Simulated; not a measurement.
# C2H2AlCl: results and run times by method

C2H2AlCl has 6 atoms, and is taken here with a charge of +1 and with spin multiplicity 2. A run at the CCSD(T)/def2-TZVPP level (174 basis functions) took 2.8 min, on 2 threads of an Arm Neoverse V1. Every run below took under five minutes.

Neighbour distances: Al–Cl 2.07 Å, Al–C 1.84 Å, C–C 1.38 Å, C–H 1.09 Å. Single points, run with an electronic-structure code. Settings: unrestricted. Each run used 2 threads of an Arm Neoverse V1.

| Method | Basis | Energy (hartree) | Correlation energy (hartree) | Wall time | Notes |
| --- | --- | --- | --- | --- | --- |
| PBE-D4 | def2-TZVPP (174 functions) | −779.33318 | – | 4.4 s |  |
| r²SCAN-D4 | def2-TZVPP (174 functions) | −779.65332 | – | 11 s |  |
| B3LYP-D4 | def2-TZVPP (174 functions) | −779.79540 | – | 6.0 s |  |
| PBE0-D4 | def2-TZVPP (174 functions) | −779.39355 | – | 5.0 s |  |
| ωB97M-V | def2-TZVPP (174 functions) | −779.68225 | – | 21 s |  |
| B2PLYP | def2-TZVPP (174 functions) | −779.43923 | – | 12 s | 12 frozen orbitals |
| MP2 | def2-QZVPP (314 functions) | −778.65507 | −0.57863 | 4.2 min | 12 frozen orbitals |
| CCSD(T) | def2-TZVPP (174 functions) | −778.65295 | −0.59921 | 2.8 min | 12 frozen orbitals |

No ratio to PBE-D4/def2-TZVPP is drawn for the higher levels, because of different settings or searches for a lower state.

The CCSD(T)/def2-TZVPP run was launched with `dft run in.yaml --threads 2 --pin off --events-out ev --progress --plain --max-ram 4352MiB`.

Each time is the wall time of a single run on a host shared with other jobs, which makes it rough. The times of the program are those of a development build of December 2026. Unless noted, its times include a search for a lower state from other starts. The results hold for the settings shown, and need not be converged.
